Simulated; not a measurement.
# The cost of calculations on CaHfAs2

The system is a crystal of composition CaHfAs2. A run at the r²SCAN level (4 atoms, 12×12×8 k mesh) finished in 90 s, on 1 thread of an AMD EPYC 9R45 (Zen 5). Every run below took under five minutes.

Cell: 4 atoms, space group P-3m1, edges of 3.921, 3.921 and 7.077 Å, angles of 90°, 90° and 120°, 23.56 Å³ per atom. Single points with forces and stress, run with an electronic-structure code. Settings: no spin polarisation.

| Method | Basis | k mesh | Gap (eV) | Pressure (GPa) | Largest force (eV/Å) | Wall time | Hardware | Notes |
| --- | --- | --- | --- | --- | --- | --- | --- | --- |
| LDA | PAW, 420 eV | 12×12×8 | none | −5.5 | 0.215 | 3.1 min | 1 thread, Arm Neoverse N1 | also bands on a path, DOS, Bader charges, populations and fields on a grid |
| PBE | PAW, 420 eV | 6×6×4 | none | 0.1 | 0.029 | 1.9 s | 1 thread, AMD EPYC 9R45 (Zen 5) |  |
| r²SCAN | PAW, 500 eV | 12×12×8 | none | −0.8 | 0.109 | 90 s | 1 thread, AMD EPYC 9R45 (Zen 5) | also bands on a path, DOS, Bader charges, populations and fields on a grid |

No ratio to PBE is drawn for r²SCAN, since the runs differ in settings.

The r²SCAN run was launched with `dft run input.yaml --threads 1 --pin off --max-ram 3072MiB --backend cpu --events-out ev --progress --plain --runs-dir out`.

Times are wall-clock times, each measured once on a host shared with other jobs, which makes it rough. The program was a development build of December 2026, and later builds may differ in speed. The results hold for the settings shown, and need not be converged.
